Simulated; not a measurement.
# How long does HSE06 take for In32P31Cl?

The system is a supercell of composition In32P31Cl with a charge of −1 per cell. A run at the HSE06 level (64 atoms, 1×1×1 shifted k mesh) needed 2.0 min, on one NVIDIA H100 GPU and 4 threads of an AMD EPYC 7R13 (Zen 3).

Cell: 64 atoms, edges of 11.756 Å, angles of 90°, 25.39 Å³ per atom. Single points with forces, populations and analysis of states, computed with an electronic-structure code. Settings: a 1×1×1 shifted k mesh; spin-polarised; symmetry off. Each one ran with one NVIDIA H100 GPU and 4 threads of an AMD EPYC 7R13 (Zen 3).
- r²SCAN (plane waves to 500 eV with PAW): 18 s; gap 0.12 eV, largest force 0.151 eV/Å, net moment 1.00 μB
- HSE06 (plane waves to 420 eV with PAW): 2.0 min; largest force 0.162 eV/Å

No cost ratio is given, since the runs differ in settings. At one k point in this cell, the results of HSE06 may be off.

The HSE06 run was launched with `dft run in.yaml --threads 4 --pin off --max-ram 61750MiB --runs-dir r --events-out ev --progress --plain --backend cuda --devices 0, --max-vram 37GiB`.

Times are wall-clock times, each measured once on a host shared with other jobs, which makes it rough. Other jobs may have used the GPU too. The times of the program are those of a development build of December 2026. With spin, its times can include a search for a lower state. Gaps lie between the cell's highest filled and lowest empty level on the k mesh. The results hold for the settings shown, and need not be converged.
